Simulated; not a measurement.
# What PBE and CCSD(T) cost for GaBH

GaBH has 3 atoms, and is taken here as neutral and with spin multiplicity 6, which need not be its ground state. A run at the CCSD(T)/def2-QZVPP level (176 basis functions) finished in 49 s, on 1 thread of an Arm Neoverse V1. Every run below took under a minute.

Neighbour distances: Ga–B 1.93 Å, B–H 1.18 Å. Single points, computed with an electronic-structure code. Settings: def2-QZVPP (176 functions). Each one ran with 1 thread of an Arm Neoverse V1.

| Method | Energy (hartree) | Correlation energy (hartree) | Wall time | Notes |
| --- | --- | --- | --- | --- |
| BLYP | −1950.00073 | – | 13 s | unrestricted |
| PBE | −1949.61788 | – | 13 s | unrestricted |
| B97M-V | −1949.57699 | – | 33 s | unrestricted |
| r²SCAN | −1949.93367 | – | 20 s | unrestricted |
| HF | −1948.24654 | – | 4.9 s | unrestricted |
| B3LYP | −1949.99518 | – | 9.5 s | unrestricted |
| PBE0 | −1949.66371 | – | 9.0 s | unrestricted |
| ωB97M-V | −1949.81551 | – | 21 s | unrestricted |
| B2PLYP | −1949.49904 | – | 12 s | 15 frozen orbitals; unrestricted |
| CCSD(T) | −1948.35303 | −0.10967 | 49 s | 15 frozen orbitals; restricted open-shell |

No ratio to PBE is drawn for the higher levels, because of different settings or searches for a lower state. The T1 diagnostic reaches 0.049, so coupled cluster is less dependable here than usual.

The CCSD(T) run was launched with `dft run in.yaml --threads 1 --pin off --events-out ev --progress --plain --max-ram 2393MiB`.

Each time is the wall time of a single run on a shared host, where other jobs can slow it. The program was a development build of December 2026, and later builds may differ in speed. Unless noted, its times include a search for a lower state from other starts. Results belong to these settings; their convergence is not shown here.
